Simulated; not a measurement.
# InGa31N32: results and run times by method

The system is a supercell of composition InGa31N32 with a charge of −1 per cell. A run at the HSE06 level (64 atoms, 1×1×1 shifted k mesh) needed 51 s, on one NVIDIA GB300 GPU and 8 threads of an Arm Neoverse V2. Every run below took under a minute.

Cell: 64 atoms, edges of 8.996 Å, angles of 90°, 11.38 Å³ per atom. Single point with forces, populations and analysis of states, run with an electronic-structure code. Settings: plane waves to 420 eV with PAW; a 1×1×1 shifted k mesh; spin-polarised; symmetry off. HSE06 took 51 s on one NVIDIA GB300 GPU and 8 threads of an Arm Neoverse V2. Result: gap 0.36 eV, largest force 0.077 eV/Å, net moment 1.00 μB.

At one k point in this cell, the results of HSE06 may be off.

Starting cell: 64 atoms, edges of 8.996 Å, angles of 90°, 11.38 Å³ per atom. Its atoms' positions may differ from those above. Relaxation of the atoms, run with an electronic-structure code. Further output: populations. Settings: plane waves to 420 eV with PAW; a 1×1×1 shifted k mesh; spin-polarised; symmetry off. PBEsol took 7.8 s on one NVIDIA GB300 GPU and 8 threads of an Arm Neoverse V2. Result: gap 0.04 eV, net moment 0.75 μB.

The HSE06 run was launched with `dft run in.yaml --threads 8 --pin off --max-ram 118750MiB --runs-dir r --events-out ev --progress --plain --backend cuda --devices 0,`.

Times are wall-clock times, each measured once on a host shared with other jobs, which makes it rough. Other jobs may have used the GPU too. The program was a development build of December 2026, and later builds may differ in speed. With spin, its times can include a search for a lower state. Gaps lie between the cell's highest filled and lowest empty level on the k mesh. The 1×1×1 mesh is coarse, and a denser one would cost more. The results hold for the settings shown, and need not be converged.
